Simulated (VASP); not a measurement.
# What PBE and r²SCAN cost for WTe

The system is a crystal of composition WTe. A run at the r²SCAN+U level (8 atoms, 5×6×9 k mesh) needed 10 min in VASP, with 4 MPI ranks on a virtual AMD Turin.

Starting cell: 8 atoms, space group Pnma, edges of 6.400, 3.870 and 7.200 Å, angles of 90°, 22.29 Å³ per atom. Relaxation of cell and atoms, computed with VASP 6.6.1. Settings: plane waves to 500 eV with PAW (Te, W_sv); a 3×4×3 k mesh; no spin polarisation. PBE took 24 min with 1 MPI rank on an AMD EPYC (Zen 5). Result: relaxed volume 21.33 Å³/atom, no gap.

Another cell: 8 atoms, space group Pnma, edges of 6.413, 5.963 and 3.795 Å, angles of 90°, 18.14 Å³ per atom. Single point with forces, stress and fields on a grid, computed with VASP 6.6.1. Settings: plane waves to 520 eV with PAW (Te, W_sv); a 5×6×9 k mesh; no spin polarisation. r²SCAN+U (U = 3.16 eV on W) took 10 min with 4 MPI ranks on a virtual AMD Turin. Result: no gap, pressure 41.9 GPa, largest force 6.914 eV/Å.

The forces show that the atoms are well away from equilibrium. The time of r²SCAN+U includes a first step with PBE, which took 2.3 min. A busy host probably lengthened the run of r²SCAN+U.

Each step of the r²SCAN+U run was launched with `mpirun -np 4 vasp_std > vasp.out`.

Times are wall-clock times, each measured once on a host shared with other jobs, which makes it rough. Results belong to these settings; their convergence is not shown here.
